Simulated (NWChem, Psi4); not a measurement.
How long does MP3 take for C2H3NO?

C2H3NO (SMILES CC([N])=O) has 7 atoms, and is taken here as neutral and with spin multiplicity 3, which need not be its ground state. A run at the MP3/aug-cc-pVDZ level (119 basis functions) finished in 86 s in Psi4, on 1 thread of an AMD EPYC 7R43 (Zen 3).

Neighbour distances: C–O 1.23 Å, C–N 1.27 Å, C–C 1.56 Å, C–H 1.09 Å. Single points, run with Psi4 1.11. Settings: unrestricted.

Method      Basis                        Energy (hartree)  Correlation energy (hartree)  Dipole (D)  Wall time  Hardware                                       Notes
HF          3-21G (42 functions)         −205.57105        –                             1.93        1.4 s      1 thread, Intel Xeon 6975P-C (Granite Rapids)  also forces
B3LYP       6-31G* (66 functions)        −207.86662        –                             2.08        18 s       1 thread, Intel Xeon 6975P-C (Granite Rapids)  Cartesian functions; also forces
HSE06       aug-cc-pVDZ (119 functions)  −207.68000        –                             2.27        64 s       1 thread, Intel Xeon 6975P-C (Granite Rapids)
ωB97M-V     aug-cc-pVDZ (119 functions)  −207.81998        –                             2.30        8.4 min    1 thread, AMD EPYC 7R43 (Zen 3)
DSD-PBEP86  aug-cc-pVDZ (119 functions)  −207.48633        –                             –           94 s       1 thread, AMD EPYC 7R43 (Zen 3)                4 frozen orbitals; density fitting for correlation
MP3         aug-cc-pVDZ (119 functions)  −207.33777        −0.58100                      –           86 s       1 thread, AMD EPYC 7R43 (Zen 3)                4 frozen orbitals

No ratio to HF/3-21G is drawn for the higher levels, since the runs differ in hardware or settings. ⟨S²⟩ of the unrestricted determinant reaches 2.22, against 2.00 for a pure spin state.

The geometry is the same as above. Single points with forces, run with NWChem 7.3.0. Settings: def2-SVP (71 functions); unrestricted. Each one ran with 1 thread of an AMD EPYC 9R45 (Zen 5).

Method  Energy (hartree)  Dipole (D)
SVWN5   −205.99763        2.20
HF      −206.56447        1.96
PBE0    −207.47473        2.09

With matching settings and hardware, PBE0 took about as long as SVWN5. ⟨S²⟩ of the unrestricted determinant reaches 2.21, against 2.00 for a pure spin state.

The MP3/aug-cc-pVDZ run was launched with:
    python job.py

Each time is the wall time of a single run on a host shared with other jobs, which makes it rough. Results belong to these settings; their convergence is not shown here.
